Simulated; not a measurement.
What PBE and r²SCAN cost for MgSnO3

The system is a crystal of composition MgSnO3. A run at the r²SCAN level (20 atoms, 4×3×4 k mesh) needed 77 s, on 1 thread of an Arm Neoverse V1. Every run below took under five minutes.

Cell: 20 atoms, space group Pnma, edges of 5.457, 7.839 and 5.332 Å, angles of 90°, 11.40 Å³ per atom. Single points with forces, stress, populations and field gradients, computed with an electronic-structure code. Settings: a 4×3×4 k mesh; no spin polarisation. Each one ran with 1 thread of an Arm Neoverse V1.

Method  Basis        Gap (eV)  Pressure (GPa)  Largest force (eV/Å)  Wall time
PBE     PAW, 420 eV  2.01      −0.4            0.064                 40 s
r²SCAN  PAW, 500 eV  2.60      −7.1            0.224                 77 s

No ratio is drawn from the two times, since the runs differ in settings.

The r²SCAN run was launched with:
    dft run input.yaml --threads 1 --pin off --max-ram 2560MiB --backend cpu --events-out ev --progress --plain --runs-dir out

Each time is the wall time of a single run on a shared host, where other jobs can slow it. The program was a development build of December 2026, and later builds may differ in speed. Gaps are read on the k mesh, which can miss the band edges. The results hold for the settings shown, and need not be converged.
